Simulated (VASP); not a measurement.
# What PBE and r²SCAN cost for MnS2

The system is a crystal of composition MnS2. A run at the r²SCAN level (3 atoms, 6×6×6 k mesh) needed 7.7 min in VASP, with 1 MPI rank on an Intel Xeon Platinum 8259CL (Cascade Lake). Every run below took under ten minutes.

Cell: 3 atoms, space group Fm-3m, edges of 4.034 Å, angles of 60°, 15.47 Å³ per atom. Single points with bands on a path and populations, computed with VASP 6.6.1. Settings: plane waves to 520 eV with PAW (Mn_pv, S); a 6×6×6 k mesh; spin-polarised. Hardware for each run: 1 MPI rank on an Intel Xeon Platinum 8259CL (Cascade Lake).
- PBE: 2.3 min; no gap, pressure 3.1 GPa, net moment 2.16 μB
- PBEsol: 2.2 min; no gap, pressure −3.3 GPa, net moment 2.03 μB
- TPSS: 7.8 min; no gap, pressure 4.5 GPa, net moment 2.30 μB
- r²SCAN: 7.7 min; no gap, pressure 14.8 GPa, net moment 3.18 μB

On like hardware and at like settings, r²SCAN took about 3.4 times as long as PBE.

The r²SCAN run was launched with `mpirun -np 1 vasp_std > vasp.out`.

Each time is the wall time of a single run on a shared host, where other jobs can slow it. The results hold for the settings shown, and need not be converged.
